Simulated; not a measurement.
What PBE and PBE0 cost for Au2S

Au2S has 3 atoms, and is taken here with a charge of +1 and with spin multiplicity 2. A run at the PBE0-D4/def2-TZVP level (117 basis functions) needed 3.0 s, on 4 threads of an Arm Neoverse V1.

Neighbour distances: Au–Au 3.23 Å, Au–S 2.23 Å. Single points, computed with an electronic-structure code. Settings: def2-TZVP (117 functions); unrestricted; core potential. Each one ran with 4 threads of an Arm Neoverse V1.

Method     Energy (hartree)  Wall time  Notes
PBE-D4     −669.33271        1.8 s      no search from other starts; started from an earlier run
r²SCAN-D4  −669.50153        4.9 s      no search from other starts; started from an earlier run
PBE0-D4    −669.26437        3.0 s

No ratio to PBE-D4 is drawn for r²SCAN-D4 or PBE0-D4, because of different settings or a start from an earlier run.

The PBE0-D4 run was launched with:
    dft run in.yaml --threads 4 --pin off --events-out ev --progress --plain --max-ram 3916MiB

Times are wall-clock times, each measured once on a shared host, where other jobs can slow it. The program was a development build of December 2026, and later builds may differ in speed. Unless noted, its times include a search for a lower state from other starts. Results belong to these settings; their convergence is not shown here.
